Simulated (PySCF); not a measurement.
# C5H3F4S at 2 levels of theory: results, times and hardware

C5H3F4S (SMILES CC(=C(F)[S-])C(F)=C(F)F) has 13 atoms, and is taken here with a charge of −1 and with spin multiplicity 1. A TDDFT calculation at the PBE0/def2-SVPD level (243 basis functions) needed 55 s in PySCF, on 1 thread of an Intel Xeon Platinum 8488C (Sapphire Rapids). Every run below took under a minute.

Neighbour distances: C–S 1.67 Å, C–F 1.34 to 1.38 Å, C–C 1.35 to 1.51 Å, C–H 1.09 Å. TDDFT calculations with polarisability, computed with PySCF 2.14.0 (with in-house routines). Settings: density fitting. Hardware for each run: 1 thread of an Intel Xeon Platinum 8488C (Sapphire Rapids).
- BP86 (3-21G, 100 functions; 3 singlets and 2 triplets): 14 s; lowest singlet excitation 3.77 eV, HOMO–LUMO gap 3.05 eV
- PBE0 (def2-SVPD, 243 functions; 6 singlets and 2 triplets; also fields on a grid): 55 s; lowest singlet excitation 3.93 eV, HOMO–LUMO gap 4.56 eV

No ratio is drawn from the two times, since the runs differ in settings.

Each time is the wall time of a single run on a shared host, where other jobs can slow it. The results hold for the settings shown, and need not be converged.
